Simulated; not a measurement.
# What PBE0 and RPA@HSE06 cost for C2H10N2Zr

C2H10N2Zr has 15 atoms, and is taken here with a charge of +1 and with spin multiplicity 2. A run at the RPA@HSE06/def2-TZVPD level (278 basis functions) needed 2.0 min, on 4 threads of an Arm Neoverse N1. Every run below took under five minutes.

Neighbour distances: Zr–N 2.03 Å, Zr–C 2.24 Å, N–H 1.01 Å, C–H 1.10 Å. Single point, run with an electronic-structure code. Settings: def2-TZVPD (278 functions); unrestricted; core potential. RPA@HSE06 (4 frozen orbitals) took 2.0 min on 4 threads of an Arm Neoverse N1. Result: energy −238.41852 hartree, correlation energy −1.64832 hartree.

Another geometry was used too. Neighbour distances: Zr–N 2.03 Å, Zr–C 2.24 Å, N–H 1.02 Å, C–H 1.11 Å. Single point, computed with an electronic-structure code. Settings: def2-SVPD (194 functions); unrestricted; core potential. PBE0 took 29 s on 2 threads of an Arm Neoverse V2. Result: energy −238.16087 hartree.

The RPA@HSE06/def2-TZVPD run was launched with `dft run in.yaml --threads 4 --pin off --events-out ev --progress --plain --max-ram 11315MiB`.

Times are wall-clock times, each measured once on a host shared with other jobs, which makes it rough. The times of the program are those of a development build of December 2026. Unless noted, its times include a search for a lower state from other starts. Results belong to these settings; their convergence is not shown here.
